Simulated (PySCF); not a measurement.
# The cost of calculations on C3H2N3OS3Tb

C3H2N3OS3Tb has 13 atoms, and is taken here as neutral and with spin multiplicity 1. A run at the r²SCAN level (195 basis functions) needed 19 s in PySCF, on 4 threads of an Arm Neoverse V1, building on an earlier run.

Neighbour distances include: Tb–O 2.39 Å, Tb–N 2.21 to 2.22 Å, C–S 1.58 Å, C–N 1.20 Å. Single points with forces, run with PySCF 2.14.0. Settings: Tb lcecp-1-SVP with ECP54, N def2-SVP, C def2-SVP, S def2-SVP, O def2-SVP, H def2-SVP (195 functions); density fitting; 8 f electrons in the core, outside the multiplicity; started from an earlier run. Hardware for each run: 4 threads of an Arm Neoverse V1.

| Method | Energy (hartree) | HOMO–LUMO gap (eV) | Dipole (D) | Wall time |
| --- | --- | --- | --- | --- |
| BP86 | −1585.84633 | 3.47 | 6.51 | 14 s |
| r²SCAN | −1585.40806 | 3.95 | 6.61 | 19 s |

No ratio is drawn from the two times, because of a start from an earlier run.

The r²SCAN run was launched with `OMP_NUM_THREADS=4 python run.py`.

Times are wall-clock times, each measured once on a host shared with other jobs, which makes it rough. The results hold for the settings shown, and need not be converged.
